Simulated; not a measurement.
# C3H5ClOSi at 8 levels of theory: results, times and hardware

C3H5ClOSi (SMILES C=C1C[Si]1(O)Cl) has 11 atoms, and is taken here as neutral and with spin multiplicity 1. A run at the CCSD(T)/def2-TZVPP level (278 basis functions) took 4.6 min, on 4 threads of an Arm Neoverse V1. Every run below took under five minutes.

Neighbour distances include: Si–Cl 2.04 Å, Si–O 1.63 Å, Si–C 1.79 to 1.82 Å, C–C 1.32 to 1.55 Å. Single points, run with an electronic-structure code. Each one ran with 4 threads of an Arm Neoverse V1.

| Method | Basis | Energy (hartree) | Correlation energy (hartree) | HOMO–LUMO gap (eV) | Dipole (D) | Wall time | Notes |
| --- | --- | --- | --- | --- | --- | --- | --- |
| PBE-D4 | def2-TZVPP (278 functions) | −941.81731 | – | 4.22 | 0.85 | 3.3 s | also forces |
| r²SCAN-D4 | def2-TZVPP (278 functions) | −942.22080 | – | 4.68 | 0.88 | 6.5 s | also forces |
| PBE0-D4 | def2-TZVPP (278 functions) | −941.89245 | – | 6.44 | – | 4.1 s |  |
| ωB97M-V | def2-TZVPP (278 functions) | −942.26590 | – | 10.71 | 0.90 | 16 s | also forces |
| ωB97X-V | def2-TZVPP (278 functions) | −942.20445 | – | 11.00 | – | 11 s |  |
| B2PLYP | def2-TZVPP (278 functions) | −941.97512 | – | – | – | 8.0 s | 14 frozen orbitals |
| MP2 | def2-QZVPP (518 functions) | −941.07595 | −1.10270 | – | – | 34 s | 14 frozen orbitals |
| CCSD(T) | def2-TZVPP (278 functions) | −941.05739 | −1.11459 | – | – | 4.6 min | 14 frozen orbitals |

At the same numerical settings on the same kind of machine, r²SCAN-D4/def2-TZVPP took about 2.0 times as long as PBE-D4/def2-TZVPP, and ωB97M-V/def2-TZVPP about 4.7 times. No ratio to PBE-D4/def2-TZVPP is drawn for the other higher levels, since the runs differ in settings.

Neighbour distances at the start include: Si–Cl 2.08 Å, Si–O 1.67 Å, Si–C 1.82 to 1.85 Å, C–C 1.34 to 1.56 Å. Geometry optimisations, computed with an electronic-structure code.

| Method | Basis | Energy (hartree) | Dipole (D) | Wall time | Hardware |
| --- | --- | --- | --- | --- | --- |
| r²SCAN-D4 | def2-SVP (117 functions) | −941.72569 | 1.19 | 4.7 min | 1 thread, Intel Xeon at 2.5 GHz (Skylake/Cascade Lake) |
| PBE0-D4 | def2-TZVP (228 functions) | −941.88934 | 0.90 | 90 s | 4 threads, Arm Neoverse V1 |

No cost ratio is given, since the runs differ in hardware and settings.

The CCSD(T)/def2-TZVPP run was launched with `dft run in.yaml --threads 4 --pin off --events-out ev --progress --plain --max-ram 10444MiB`.

Each time is the wall time of a single run on a host shared with other jobs, which makes it rough. The times of the program are those of a development build of December 2026. Unless noted, its times include a search for a lower state from other starts. Results belong to these settings; their convergence is not shown here.
